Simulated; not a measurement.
# What PBEsol and r²SCAN cost for Sr2NCl

The system is a crystal of composition Sr2NCl. A relaxation of cell and atoms at the r²SCAN+rVV10 level (8 atoms, 4×4×4 k mesh) needed 42 s, on 4 threads of an Intel Xeon 6975P-C (Granite Rapids).

Starting cell: 8 atoms, space group Cmcm, edges of 5.804, 5.804 and 6.797 Å, angles of 90°, 90° and 98.7°, 28.29 Å³ per atom. Relaxation of cell and atoms, run with an electronic-structure code. Further output: fields on a grid. Settings: plane waves to 500 eV with PAW; a 4×4×4 k mesh; no spin polarisation. r²SCAN+rVV10 took 42 s on 4 threads of an Intel Xeon 6975P-C (Granite Rapids). Result: relaxed volume 28.52 Å³/atom, gap 0.36 eV.

Starting cell: 8 atoms, space group Cmcm, edges of 5.750, 5.750 and 5.809 Å, angles of 90°, 90° and 74.2°, 23.10 Å³ per atom. Relaxation of cell and atoms, computed with an electronic-structure code. Settings: plane waves to 420 eV with PAW; a 4×4×4 k mesh; no spin polarisation. PBEsol took 87 s on 4 threads of an Arm Neoverse V1. Result: relaxed volume 25.27 Å³/atom, no gap.

The r²SCAN+rVV10 run was launched with `dft run input.yaml --threads 4 --pin off --max-ram 4608MiB --backend cpu --events-out ev --progress --plain --runs-dir out`.

Times are wall-clock times, each measured once on a host shared with other jobs, which makes it rough. The times of the program are those of a development build of December 2026. Gaps are read on the k mesh, which can miss the band edges. Results belong to these settings; their convergence is not shown here.
